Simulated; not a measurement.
# The cost of calculations on CrCl4

The system is a crystal of composition CrCl4. A run at the r²SCAN level (5 atoms, 6×6×6 k mesh) finished in 68 s, on 1 thread of an Arm Neoverse V2. Every run below took under five minutes.

Cell: 5 atoms, space group I-43m, edges of 6.679 Å, angles of 109.5°, 45.87 Å³ per atom. Single points with forces, stress and populations, computed with an electronic-structure code. Settings: a 6×6×6 k mesh; spin-polarised. Each run used 1 thread of an Arm Neoverse V2.

| Method | Basis | Gap (eV) | Pressure (GPa) | Largest force (eV/Å) | Net moment (μB) | Wall time | Notes |
| --- | --- | --- | --- | --- | --- | --- | --- |
| PBE | PAW, 420 eV | 1.24 | 0.0 | 0.000 | 2.00 | 2.7 min | also bands on a path, DOS and Bader charges |
| r²SCAN | PAW, 500 eV | 1.79 | −0.4 | 0.127 | 2.00 | 68 s |  |

No ratio is drawn from the two times, since the runs differ in settings.

The r²SCAN run was launched with `dft run input.yaml --threads 1 --pin off --max-ram 2560MiB --backend cpu --events-out ev --progress --plain --runs-dir out`.

Each time is the wall time of a single run on a host shared with other jobs, which makes it rough. The program was a development build of December 2026, and later builds may differ in speed. With spin, its times can include a search for a lower state. Gaps are read on the k mesh, which can miss the band edges. Some runs may not have reached the lowest state. The results hold for the settings shown, and need not be converged.
